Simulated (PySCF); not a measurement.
# The cost of calculations on BSiP2H7

BSiP2H7 (SMILES BP[SiH2]P) has 11 atoms, and is taken here as neutral and with spin multiplicity 1. An NMR calculation at the PBE0/pcSseg-1 level (124 basis functions) finished in 6.5 s in PySCF, on 1 thread of an Arm Neoverse V2.

Neighbour distances include: Si–P 2.23 to 2.24 Å, B–P 1.83 Å, P–H 1.38 Å, Si–H 1.47 Å. NMR calculations, run with PySCF 2.14.0 (with in-house routines). Settings: pcSseg-1 (124 functions); density fitting. Hardware for each run: 1 thread of an Arm Neoverse V2.

| Method | Mean H shielding (ppm) | HOMO–LUMO gap (eV) | Wall time |
| --- | --- | --- | --- |
| BHandHLYP | 27.47 | 7.64 | 6.3 s |
| PBE0 | 27.02 | 5.75 | 6.5 s |

Times are wall-clock times, each measured once on a host shared with other jobs, which makes it rough. Results belong to these settings; their convergence is not shown here.
